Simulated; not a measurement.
# Timings for BPH2: PBE, CCSDT(Q) and more

BPH2 has 4 atoms, and is taken here as neutral and with spin multiplicity 5, which need not be its ground state. A run at the CCSDT(Q)/cc-pVDZ level (42 basis functions) took 46 s, on 1 thread of an Intel Xeon at 2.5 GHz.

Neighbour distances: B–P 1.89 Å, B–H 1.20 Å. Single points, computed with an electronic-structure code. Settings: cc-pVDZ (42 functions); unrestricted. Hardware for each run: 1 thread of an Intel Xeon at 2.5 GHz.

| Method | Energy (hartree) | Correlation energy (hartree) | Wall time | Notes |
| --- | --- | --- | --- | --- |
| PBE | −366.95613 | – | 7.0 s |  |
| r²SCAN | −367.12185 | – | 12 s |  |
| HF | −366.39559 | – | 1.9 s |  |
| B3LYP | −367.17968 | – | 6.0 s |  |
| PBE0 | −366.99543 | – | 6.0 s |  |
| ωB97M-V | −367.10660 | – | 14 s |  |
| B2PLYP | −366.99027 | – | 6.5 s | 6 frozen orbitals |
| MP2 | −366.54822 | −0.15262 | 3.3 s | 6 frozen orbitals |
| RPA@PBE | −366.69159 | −0.31536 | 12 s | 6 frozen orbitals |
| CCSD(T) | −366.58842 | −0.19283 | 8.0 s | 6 frozen orbitals |
| CCSDT(Q) | −366.58971 | −0.19412 | 46 s | 6 frozen orbitals |

No ratio to PBE is drawn for the higher levels, because of different settings or searches for a lower state. CCSDT(Q) lies 1.29 millihartree below CCSD(T). A busy host probably lengthened several of these runs.

The CCSDT(Q) run was launched with `dft run in.yaml --threads 1 --pin off --events-out ev --progress --plain --max-ram 2393MiB`.

Times are wall-clock times, each measured once on a shared host, where other jobs can slow it. The program was a development build of December 2026, and later builds may differ in speed. Unless noted, its times include a search for a lower state from other starts. The results hold for the settings shown, and need not be converged.
